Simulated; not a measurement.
# What PBE and G₀W₀@PBE cost for BaCaTe2

The system is a crystal of composition BaCaTe2. A run at the G₀W₀@PBE level (4 atoms, 4×4×2 k mesh) finished in 3.5 min, on 2 threads of an Intel Xeon Platinum 8559C (Emerald Rapids). Every run below took under five minutes.

Cell: 4 atoms, space group P4/mmm, edges of 4.791, 4.791 and 6.770 Å, angles of 90°, 38.84 Å³ per atom. Single points, run with an electronic-structure code. Settings: no spin polarisation. Each one ran with 2 threads of an Intel Xeon Platinum 8559C (Emerald Rapids).

| Method | Basis | k mesh | Gap (eV) | Pressure (GPa) | Wall time | Notes |
| --- | --- | --- | --- | --- | --- | --- |
| PBE | PAW, 420 eV | 6×6×4 | 1.59 | 0.1 | 7.0 s | also forces, stress and bands on a path |
| r²SCAN | PAW, 500 eV | 6×6×4 | 1.97 | 0.0 | 9.5 s | also forces, stress, bands on a path and fields on a grid |
| HSE06 | PAW, 420 eV | 4×4×4 | 2.33 | −0.2 | 2.7 min | also forces, stress, bands on a path and fields on a grid |
| PBE0 | PAW, 420 eV | 4×4×4 | 2.98 | −0.2 | 2.6 min | also forces, stress and bands on a path |
| G₀W₀@PBE | PAW, 420 eV | 4×4×2 | 2.71 | – | 3.5 min | 463 empty bands; screening to 120 eV; contour deformation |

No ratio to PBE is drawn for the higher levels, since the runs differ in settings. The 2.71 eV of G₀W₀@PBE is a quasiparticle gap; its starting point has 1.58 eV.

Starting cell: 4 atoms, space group P4/mmm, edges of 4.796, 4.796 and 6.779 Å, angles of 90°, 38.98 Å³ per atom. Relaxation of cell and atoms, computed with an electronic-structure code. Further output: fields on a grid. Settings: plane waves to 500 eV with PAW; a 6×6×4 k mesh; no spin polarisation. r²SCAN took 23 s on 2 threads of an Intel Xeon Platinum 8559C (Emerald Rapids). Result: relaxed volume 38.84 Å³/atom, gap 1.97 eV.

The G₀W₀@PBE run was launched with `dft run input.yaml --threads 2 --pin off --max-ram 2211MiB --backend cpu --events-out ev --progress --plain --runs-dir out`.

Times are wall-clock times, each measured once on a shared host, where other jobs can slow it. The times of the program are those of a development build of December 2026. Gaps are read on the k mesh, which can miss the band edges. Results belong to these settings; their convergence is not shown here.
